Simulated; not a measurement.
# What PBE and CCSD(T) cost for AsPH

AsPH has 3 atoms, and is taken here as neutral and with spin multiplicity 2. A run at the CCSD(T)/def2-QZVPP level (189 basis functions) took 9.4 min, on 1 thread of an Arm Neoverse V1. Every run below took under ten minutes.

Neighbour distances: As–P 2.11 Å, P–H 1.43 Å. Single points, run with an electronic-structure code.

| Method | Basis | Energy (hartree) | Correlation energy (hartree) | Wall time | Hardware | Notes |
| --- | --- | --- | --- | --- | --- | --- |
| BLYP | def2-QZVPP (189 functions) | −2577.92615 | – | 12 s | 1 thread, Arm Neoverse V1 | unrestricted |
| PBE | def2-QZVPP (189 functions) | −2577.37799 | – | 13 s | 1 thread, Arm Neoverse V1 | unrestricted |
| B97M-V | def2-QZVPP (189 functions) | −2577.35942 | – | 46 s | 1 thread, Arm Neoverse V1 | unrestricted |
| r²SCAN | def2-QZVPP (189 functions) | −2577.82948 | – | 30 s | 1 thread, Arm Neoverse V1 | unrestricted |
| HF | def2-QZVPP (189 functions) | −2575.57490 | – | 26 s | 1 thread, Arm Neoverse V1 | unrestricted |
| B3LYP | def2-QZVPP (189 functions) | −2577.92903 | – | 12 s | 1 thread, Arm Neoverse V1 | unrestricted |
| PBE0 | def2-QZVPP (189 functions) | −2577.46217 | – | 12 s | 1 thread, Arm Neoverse V1 | unrestricted |
| ωB97M-V | def2-QZVPP (189 functions) | −2577.71308 | – | 42 s | 1 thread, Arm Neoverse V1 | unrestricted |
| B2PLYP | def2-QZVPP (189 functions) | −2577.33067 | – | 26 s | 1 thread, Arm Neoverse V1 | 19 frozen orbitals; unrestricted |
| CCSD(T) | def2-TZVPP (104 functions) | −2575.80935 | −0.30699 | 19 s | 1 × NVIDIA H100 + 2 threads, AMD EPYC 7R13 (Zen 3) | 19 frozen orbitals; restricted open-shell |
| CCSD(T) | def2-QZVPP (189 functions) | −2575.88208 | −0.32478 | 9.4 min | 1 thread, Arm Neoverse V1 | 19 frozen orbitals; restricted open-shell |

No ratio to PBE/def2-QZVPP is drawn for the higher levels, because of different hardware or settings or searches for a lower state. ⟨S²⟩ of the unrestricted determinant reaches 1.32, against 0.75 for a pure spin state.

The CCSD(T)/def2-QZVPP run was launched with `dft run in.yaml --threads 1 --pin off --events-out ev --progress --plain --max-ram 2393MiB`.

Each time is the wall time of a single run on a host shared with other jobs, which makes it rough. Other jobs may have used the GPU too. The program was a development build of December 2026, and later builds may differ in speed. Unless noted, its times include a search for a lower state from other starts. Results belong to these settings; their convergence is not shown here.
